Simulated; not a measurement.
# In4 at 6 levels of theory: results, times and hardware

In4 has 4 atoms, and is taken here as neutral and with spin multiplicity 1. A run at the CCSD(T)/def2-TZVPP level (200 basis functions) needed 6.2 min, on 4 threads of an Intel Xeon Platinum 8488C (Sapphire Rapids), building on an earlier run.

Neighbour distances: In–In 3.03 Å. Single points, run with an electronic-structure code. Settings: no search from other starts; core potential; started from an earlier run. Hardware for each run: 4 threads of an Intel Xeon Platinum 8488C (Sapphire Rapids).
- PBE-D4 (def2-TZVP, 200 functions): 1.9 s; energy −760.64947 hartree
- r²SCAN-D4 (def2-TZVP, 200 functions): 3.3 s; energy −760.89556 hartree, HOMO–LUMO gap 0.10 eV
- PBE0-D4 (def2-TZVP, 200 functions): 7.0 s; energy −760.62251 hartree, HOMO–LUMO gap 1.06 eV
- PBE-QIDH (def2-TZVP, 200 functions; 16 frozen orbitals): 6.5 s; energy −759.77990 hartree
- MP2 (def2-TZVP, 200 functions; 16 frozen orbitals): 6.5 s; energy −758.01664 hartree, correlation energy −1.13292 hartree
- CCSD(T) (def2-TZVPP, 200 functions; 16 frozen orbitals): 6.2 min; energy −758.01277 hartree, correlation energy −1.12905 hartree

No ratio to PBE-D4/def2-TZVP is drawn for the higher levels, because of different settings or a start from an earlier run.

The CCSD(T)/def2-TZVPP run was launched with `dft run in.yaml --threads 4 --pin off --events-out ev --progress --plain --max-ram 4787MiB`.

Each time is the wall time of a single run on a shared host, where other jobs can slow it. The program was a development build of December 2026, and later builds may differ in speed. The results hold for the settings shown, and need not be converged.
